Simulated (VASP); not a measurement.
# Pd (Fm-3m) in VASP: notebook, part 2 of 2

VASP 6.6.1.

## 3. Elastic constants, PBEsol

Input file INCAR:

```
PREC = Accurate ; ENCUT = 500
EDIFF = 1E-8 ; ISMEAR = -1
SIGMA = 0.05 ; LREAL = False
LASPH = True ; NELM = 120
ALGO = Normal ; ISIF = 3
LWAVE = False ; LCHARG = True
GGA = PS ; IBRION = 6
NFREE = 2 ; POTIM = 0.015
NSW = 1 ; GGA_COMPAT = False
```

Input file KPOINTS:

```
Automatic mesh
0
Gamma
  10 10 10
```

Input file POSCAR:

```
Pd
1.0
    0.0000000000      1.9465000000      1.9465000000
    1.9465000000      0.0000000000      1.9465000000
    1.9465000000      1.9465000000      0.0000000000
Pd
1
Direct
    0.0000000000      0.0000000000      0.0000000000
```

Potentials or basis: VASP PAW PBE potentials, release 64 (Pd).

The run is started by

```
$ cat potpaw_PBE.64/Pd/POTCAR > POTCAR
$ mpirun -np 1 vasp_std > vasp.out
```

OUTCAR:

```text
PREC = Accurate
   ENCUT = 500
   EDIFF = 1E-8
   ISMEAR = -1
   LREAL = False
   LASPH = True
   NELM = 120
   ISIF = 3
   GGA = PS
   IBRION = 6
   NFREE = 2
   POTIM = 0.015
   NSW = 1

 ion  position               nearest neighbor table
   1  0.000  0.000  0.000-

  LATTYP: Found a face centered cubic cell.
 ALAT       =     3.8930000000

  Lattice vectors:

 A1 = (   0.0000000000,   1.9465000000,   1.9465000000)
 A2 = (   1.9465000000,   0.0000000000,   1.9465000000)
 A3 = (   1.9465000000,   1.9465000000,   0.0000000000)

Analysis of symmetry for initial positions (statically):
=====================================================================
 Subroutine PRICEL returns:
 Original cell was already a primitive cell.
[... 693 lines left out ...]
  z     0.00000     0.00000     0.00000     0.00000    -0.00000     0.00000

 INTERNAL STRAIN TENSORS FROM DISPLACED ATOMS
 ============================================

 INTERNAL STRAIN TENSOR FOR ION    1 for displacements in x,y,z  (eV/Angst):
          X           Y           Z          XY          YZ          ZX
  --------------------------------------------------------------------------------
  x     0.00000     0.00000     0.00000     0.00000     0.00000     0.00000
  y     0.00000     0.00000     0.00000     0.00000     0.00000     0.00000
  z     0.00000     0.00000     0.00000     0.00000     0.00000     0.00000

 Eigenvectors and eigenvalues of the dynamical matrix
 ----------------------------------------------------

   1 f/i=    0.000000 THz     0.000000 2PiTHz    0.000000 cm-1     0.000000 meV
             X         Y         Z           dx          dy          dz
      0.000000  0.000000  0.000000    -0.883634    0.468178    0.000000

   2 f/i=    0.000000 THz     0.000000 2PiTHz    0.000000 cm-1     0.000000 meV
             X         Y         Z           dx          dy          dz
      0.000000  0.000000  0.000000     0.000000    0.000000    1.000000

   3 f/i=    0.000000 THz     0.000000 2PiTHz    0.000000 cm-1     0.000000 meV
             X         Y         Z           dx          dy          dz
      0.000000  0.000000  0.000000    -0.468178   -0.883634    0.000000

--------------------------------------------------------------------------------------------------------

 ELASTIC MODULI CONTR FROM IONIC RELAXATION (kBar)
 Direction    XX          YY          ZZ          XY          YZ          ZX
 --------------------------------------------------------------------------------
 XX           0.0000      0.0000      0.0000      0.0000      0.0000      0.0000
 YY           0.0000      0.0000      0.0000      0.0000      0.0000      0.0000
 ZZ           0.0000      0.0000      0.0000      0.0000      0.0000      0.0000
 XY           0.0000      0.0000      0.0000      0.0000      0.0000      0.0000
 YZ           0.0000      0.0000      0.0000      0.0000      0.0000      0.0000
 ZX           0.0000      0.0000      0.0000      0.0000      0.0000      0.0000
 --------------------------------------------------------------------------------

 TOTAL ELASTIC MODULI (kBar)
 Direction    XX          YY          ZZ          XY          YZ          ZX
 --------------------------------------------------------------------------------
 XX        2328.0609   1699.5236   1699.5236     -0.0000      0.0000     -0.0000
 YY        1699.5236   2328.0609   1699.5236      0.0000      0.0000      0.0000
 ZZ        1699.5236   1699.5236   2328.0609      0.0000      0.0000     -0.0000
 XY          -0.0000      0.0000      0.0000    795.0259      0.0000     -0.0000
 YZ           0.0000      0.0000      0.0000      0.0000    795.0259      0.0000
 ZX          -0.0000      0.0000     -0.0000     -0.0000      0.0000    795.0259
 --------------------------------------------------------------------------------
```

OSZICAR:

```text
N       E                     dE             d eps       ncg     rms          rms(c)
DAV:   1     0.364538213898E+02    0.36454E+02   -0.52779E+03   854   0.102E+03
DAV:   2    -0.595294747829E+01   -0.42407E+02   -0.41245E+02   911   0.188E+02
DAV:   3    -0.635130373522E+01   -0.39836E+00   -0.39699E+00  1003   0.212E+01
DAV:   4    -0.635304967601E+01   -0.17459E-02   -0.17458E-02   976   0.134E+00
[... 165 lines left out ...]
DAV:   4    -0.597917605810E+01    0.74611E-06   -0.12575E-05  1013   0.373E-02    0.223E-03
DAV:   5    -0.597917595413E+01    0.10397E-06   -0.16036E-07  1019   0.394E-03    0.120E-03
DAV:   6    -0.597917591470E+01    0.39432E-07   -0.15746E-08   786   0.101E-03    0.405E-05
DAV:   7    -0.597917592529E+01   -0.10596E-07   -0.58114E-10   477   0.238E-04    0.190E-05
DAV:   8    -0.597917593472E+01   -0.94234E-08   -0.10340E-10   441   0.806E-05
  15 F= -.59791759E+01 E0= -.59717144E+01  d E =-.149230E-01
```

Wall time 4.1 min (1 thread of Intel Xeon 8259CL, shared host); peak memory 0.2 GiB.

What came out:

```
Elastic constants C11, C12, C44 : 230, 167, 80 GPa
Voigt bulk modulus              : 188 GPa
```

Elastic tensor in Voigt notation (GPa, in the Cartesian axes of the cell as first typed):
```
230 167 167   0   0   0
167 230 167   0   0   0
167 167 230   0   0   0
  0   0   0  80   0   0
  0   0   0   0  80   0
  0   0   0   0   0  80
```

Clamped-ion elastic tensor (GPa):
```
230 167 167   0   0   0
167 230 167   0   0   0
167 167 230   0   0   0
  0   0   0  80   0   0
  0   0   0   0  80   0
  0   0   0   0   0  80
```

Note on the elastic constants: the cell is under a tension of 3.0 GPa (a pressure of −3.0 GPa), the mean of the first three numbers on the first "in kB" line of OUTCAR. By the convention of its IBRION = 6 tables, VASP leaves the pressure out of the nine constants of the upper-left block (C11, C12, …, C33). The slopes of stress against strain, which give the moduli and decide stability, include it. So 3.0 GPa was taken from those nine, and the others, such as C44, are unchanged. That makes C11 230 GPa in place of 233, and the Voigt bulk modulus 188 GPa in place of 191. The table in the OUTCAR excerpt is as VASP printed it.

Caveat: the cell is under stress, which shifts elastic constants; the PAW data sets were made with another functional, which shifts forces and pressure a little.

## 4. Vibrations by perturbation theory, LDA

Input file INCAR:

```
PREC = Accurate
ENCUT = 500
EDIFF = 1E-8
ISMEAR = -1
SIGMA = 0.05
LREAL = False
LASPH = True
NELM = 120
ALGO = Normal
ISIF = 2
LWAVE = False
LCHARG = False
IBRION = 8
NSW = 1
GGA_COMPAT = False
```

KPOINTS is that of step 3.

POSCAR is that of step 3.

Potentials or basis: VASP PAW LDA potentials, release 64 (Pd).

The run is started by

```
$ cat potpaw_LDA.64/Pd/POTCAR > POTCAR
$ mpirun -np 1 vasp_std > vasp.out
```

OUTCAR:

```text
PREC = Accurate
   ENCUT = 500
   EDIFF = 1E-8
   ISMEAR = -1
   LREAL = False
   LASPH = True
   NELM = 120
   ISIF = 2
   IBRION = 8
   NSW = 1

 ion  position               nearest neighbor table
   1  0.000  0.000  0.000-

  LATTYP: Found a face centered cubic cell.
 ALAT       =     3.8930000000

  Lattice vectors:

 A1 = (   0.0000000000,   1.9465000000,   1.9465000000)
 A2 = (   1.9465000000,   0.0000000000,   1.9465000000)
 A3 = (   1.9465000000,   1.9465000000,   0.0000000000)

Analysis of symmetry for initial positions (statically):
[... 33 lines left out ...]
                                     Primitive cell

  volume of cell :      14.7500

  direct lattice vectors                    reciprocal lattice vectors
     0.000000000  1.946500000  1.946500000    -0.256871307  0.256871307  0.256871307
     1.946500000  0.000000000  1.946500000     0.256871307 -0.256871307  0.256871307
     1.946500000  1.946500000  0.000000000     0.256871307  0.256871307 -0.256871307

  length of vectors
     2.752766699  2.752766699  2.752766699     0.444914156  0.444914156  0.444914156

  position of ions in fractional coordinates (direct lattice)
     0.000000000  0.000000000  0.000000000

  ion indices of the primitive-cell ions
   primitive index   ion index
                 1           1

----------------------------------------------------------------------------------------

 KPOINTS: Automatic mesh

Automatic generation of k-mesh.
 Grid dimensions read from file:
 generate k-points for:   10   10   10
[... 424 lines left out ...]
  energy-cutoff  :      500.00
  volume of cell :       14.75
      direct lattice vectors                 reciprocal lattice vectors
     0.000000000  1.946500000  1.946500000    -0.256871307  0.256871307  0.256871307
     1.946500000  0.000000000  1.946500000     0.256871307 -0.256871307  0.256871307
     1.946500000  1.946500000  0.000000000     0.256871307  0.256871307 -0.256871307

 POSITION                                       TOTAL-FORCE (eV/Angst)
 -----------------------------------------------------------------------------------
      0.00000      0.00000      0.00000        -0.000000     -0.000000     -0.000000
 -----------------------------------------------------------------------------------
    total drift:                                0.000000      0.000000      0.000000

  FREE ENERGIE OF THE ION-ELECTRON SYSTEM (eV)
  ---------------------------------------------------
  free  energy   TOTEN  =        -6.4998548820 eV

  energy  without entropy=       -6.4849599221  energy(sigma->0) =       -6.49240740

[... ionic steps 2 to 3 ...]

--------------------------------------- Ionic step        4  -------------------------------------------

 Free energy of the ion-electron system (eV)
  ---------------------------------------------------
  ---------------------------------------------------
  free energy    TOTEN  =        -0.23737535 eV

  energy without entropy =       -0.23737535

------------------------ aborting loop because EDIFF is reached ----------------------------------------

 INTERNAL STRAIN TENSOR  FOR ION    1  DIRECTION 1   (eV/Angst):
 -----------------------------------------------------------------------------
     0.00622  0.00000  0.00000
    -0.00000 -0.00136 -0.00000
     0.00000 -0.00000 -0.00136

 INTERNAL STRAIN TENSOR FOR ION    1 for displacements in x,y,z  (eV/Angst):
          X           Y           Z          XY          YZ          ZX
  --------------------------------------------------------------------------------
  x     0.00000     0.00000     0.00000     0.00000     0.00000     0.00000
  y     0.00000     0.00000     0.00000     0.00000     0.00000     0.00000
  z     0.00000     0.00000     0.00000     0.00000     0.00000     0.00000

 SECOND DERIVATIVES (NOT SYMMETRIZED)
 ------------------------------------
               1X          1Y          1Z
  1X     0.009016    0.000000    0.000000
  1Y     0.000000    0.009016    0.000000
  1Z     0.000000    0.000000    0.009016

 Eigenvectors and eigenvalues of the dynamical matrix
 ----------------------------------------------------

   1 f/i=    0.143896 THz     0.904126 2PiTHz    4.799857 cm-1     0.595106 meV
             X         Y         Z           dx          dy          dz
      0.000000  0.000000  0.000000     1.000000    0.000000    0.000000

   2 f/i=    0.143896 THz     0.904126 2PiTHz    4.799857 cm-1     0.595106 meV
             X         Y         Z           dx          dy          dz
      0.000000  0.000000  0.000000     0.000000    1.000000    0.000000

   3 f/i=    0.143896 THz     0.904126 2PiTHz    4.799857 cm-1     0.595106 meV
             X         Y         Z           dx          dy          dz
      0.000000  0.000000  0.000000     0.000000    0.000000    1.000000

--------------------------------------------------------------------------------------------------------

 ELASTIC MODULI CONTR FROM IONIC RELAXATION (kBar)
 Direction    XX          YY          ZZ          XY          YZ          ZX
 --------------------------------------------------------------------------------
 XX           0.0000      0.0000      0.0000      0.0000      0.0000      0.0000
 YY           0.0000      0.0000      0.0000      0.0000      0.0000      0.0000
 ZZ           0.0000      0.0000      0.0000      0.0000      0.0000      0.0000
 XY           0.0000      0.0000      0.0000      0.0000      0.0000      0.0000
 YZ           0.0000      0.0000      0.0000      0.0000      0.0000      0.0000
 ZX           0.0000      0.0000      0.0000      0.0000      0.0000      0.0000
 --------------------------------------------------------------------------------
```

OSZICAR:

```text
N       E                     dE             d eps       ncg     rms          rms(c)
DAV:   1     0.363862249508E+02    0.36386E+02   -0.52701E+03   854   0.102E+03
DAV:   2    -0.643281339297E+01   -0.42819E+02   -0.41647E+02   909   0.189E+02
DAV:   3    -0.682893770686E+01   -0.39612E+00   -0.39470E+00  1000   0.213E+01
DAV:   4    -0.683076237620E+01   -0.18247E-02   -0.18245E-02   986   0.136E+00
[... 21 lines left out ...]
RMM:   7    -0.237377399140E+00    0.99777E-06   -0.52640E-08  3322   0.160E-03    0.295E-04
RMM:   8    -0.237375288364E+00    0.21108E-05   -0.28038E-08  3259   0.756E-04    0.259E-05
RMM:   9    -0.237375342951E+00   -0.54587E-07   -0.21798E-08  3390   0.233E-04    0.163E-06
RMM:  10    -0.237375354089E+00   -0.11138E-07   -0.22040E-08  3353   0.137E-04    0.422E-07
RMM:  11    -0.237375352503E+00    0.15859E-08   -0.26226E-08  2367   0.133E-04    0.125E-07
 Linear response finished
```

It took 18 s on 1 thread of Intel Xeon Platinum 8488C (Sapphire Rapids), shared host; peak memory 0.14 GiB.

Caveat: the cell stands under pressure or tension, which shifts response properties.
